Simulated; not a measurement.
How long does CCSD(T) take for GeSbH2OF?

GeSbH2OF (SMILES [F][Ge-]1[OH+][SbH]1) has 6 atoms, and is taken here as neutral and with spin multiplicity 1. A run at the CCSD(T)/def2-SVP level (96 basis functions) needed 20 s, on 1 thread of an Intel Xeon Platinum 8259CL (Cascade Lake). Every run below took under a minute.

Neighbour distances include: Ge–Sb 2.81 Å, Sb–O 2.22 Å, Ge–F 1.81 Å, Ge–O 2.08 Å. Single points, computed with an electronic-structure code. Settings: core potential. Each one ran with 1 thread of an Intel Xeon Platinum 8259CL (Cascade Lake).

Method   Basis                       Energy (hartree)  Correlation energy (hartree)  HOMO–LUMO gap (eV)  Dipole (D)  Wall time  Notes
PBE0     def2-TZVPD (208 functions)  −2493.22933       –                             3.57                1.23        16 s       also forces
MP2      def2-TZVPP (188 functions)  −2491.28904       −1.08071                      –                   –           12 s       15 frozen orbitals
CCSD(T)  def2-SVP (96 functions)     −2490.45558       −0.74748                      –                   –           20 s       15 frozen orbitals

No ratio to PBE0/def2-TZVPD is drawn for MP2/def2-TZVPP or CCSD(T)/def2-SVP, since the runs differ in settings.

Another geometry was used too. Neighbour distances include: Ge–Sb 2.76 Å, Sb–O 2.31 Å, Ge–F 1.85 Å, Ge–O 1.97 Å. Single point, computed with an electronic-structure code. Settings: def2-SVP (96 functions); no search from other starts; core potential. r²SCAN-D4 took 2.9 s on 1 thread of an Intel Xeon Platinum 8259CL (Cascade Lake). Result: energy −2493.17210 hartree, HOMO–LUMO gap 1.90 eV.

The CCSD(T)/def2-SVP run was launched with:
    dft run input.yaml --threads 1 --pin off --max-ram 2610MiB --events-out events.jsonl --progress --plain --runs-dir runs

Each time is the wall time of a single run on a host shared with other jobs, which makes it rough. The times of the program are those of a development build of December 2026. Unless noted, its times include a search for a lower state from other starts. The results hold for the settings shown, and need not be converged.
